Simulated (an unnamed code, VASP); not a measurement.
# Timings for TiO2: PBE, HSE06 and more

The system is a crystal of composition TiO2. A run at the HSE06 level (9 atoms, 6×6×2 k mesh) finished in 1.7 min in the unnamed code, on one NVIDIA H100 GPU and 2 threads of an AMD EPYC 7R13 (Zen 3).

Cell: 9 atoms, space group P6_422, edges of 5.710, 5.710 and 6.275 Å, angles of 90°, 90° and 120°, 19.69 Å³ per atom. Single points with forces, stress and bands on a path, computed with the unnamed code. Settings: no spin polarisation.

| Method | Basis | k mesh | Gap (eV) | Pressure (GPa) | Largest force (eV/Å) | Wall time | Hardware | Notes |
| --- | --- | --- | --- | --- | --- | --- | --- | --- |
| PBE | PAW, 420 eV | 6×6×4 | 3.46 | 2.2 | 0.103 | 16 s | 2 threads, AMD EPYC 7R13 (Zen 3) | also fields on a grid |
| r²SCAN | PAW, 500 eV | 6×6×4 | 3.90 | 0.0 | 0.003 | 16 s | 2 threads, AMD EPYC 7R13 (Zen 3) | also fields on a grid |
| HSE06 | PAW, 420 eV | 6×6×2 | 5.07 | −1.4 | 0.128 | 1.7 min | 1 × NVIDIA H100 + 2 threads, AMD EPYC 7R13 (Zen 3) |  |
| PBE0 | PAW, 420 eV | 6×6×2 | 5.83 | −1.4 | 0.130 | 64 s | 1 × NVIDIA H100 + 2 threads, AMD EPYC 7R13 (Zen 3) |  |

No ratio to PBE is drawn for r²SCAN, HSE06 or PBE0, since the runs differ in hardware or settings.

Starting cell: 9 atoms, space group P3_121, edges of 5.570, 5.570 and 6.056 Å, angles of 90°, 90° and 120°, 18.08 Å³ per atom. Relaxation of cell and atoms, run with VASP 6.6.1. Settings: plane waves to 600 eV with PAW (O, Ti_sv); a 6×6×4 k mesh; no spin polarisation. r²SCAN result: relaxed volume 17.55 Å³/atom, gap 4.05 eV.

r²SCAN includes a first step with PBE.

Each step of the r²SCAN (VASP) run was launched with `mpirun -np 1 vasp_std > vasp.out`.

Each time is the wall time of a single run on a host shared with other jobs, which makes it rough. Other jobs may have used the GPU too. The unnamed code was a development build of December 2026, and later builds may differ in speed. Gaps are read on the k mesh, which can miss the band edges. Results belong to these settings; their convergence is not shown here.
